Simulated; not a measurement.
# The cost of calculations on Os2O4

Os2O4 has 6 atoms, and is taken here with a charge of +1 and with spin multiplicity 2. A run at the MP2/def2-TZVP level (204 basis functions) finished in 14 s, on 4 threads of an Arm Neoverse V2, building on an earlier run. Every run below took under a minute.

Neighbour distances: Os–Os 2.48 Å, Os–O 1.69 Å. Single points, run with an electronic-structure code. Settings: def2-TZVP (204 functions); unrestricted; no search from other starts; core potential; started from an earlier run. Hardware for each run: 4 threads of an Arm Neoverse V2.

| Method | Energy (hartree) | Correlation energy (hartree) | Wall time | Notes |
| --- | --- | --- | --- | --- |
| PBE-D4 | −481.97492 | – | 4.9 s | also forces |
| B97M-V | −481.98921 | – | 16 s |  |
| r²SCAN-D4 | −482.08139 | – | 10 s |  |
| LC-ωPBE | −481.86482 | – | 14 s |  |
| PBE0-D4 | −481.73562 | – | 12 s |  |
| PBE-QIDH | −481.35404 | – | 22 s | 4 frozen orbitals |
| MP2 | −480.58392 | −1.76321 | 14 s | 4 frozen orbitals |

No ratio to PBE-D4 is drawn for the higher levels, since the runs differ in settings. ⟨S²⟩ of the unrestricted determinant reaches 2.73, against 0.75 for a pure spin state.

The MP2 run was launched with `dft run in.yaml --threads 4 --pin off --events-out ev --progress --plain --max-ram 4787MiB`.

Times are wall-clock times, each measured once on a host shared with other jobs, which makes it rough. The times of the program are those of a development build of December 2026. The results hold for the settings shown, and need not be converged.
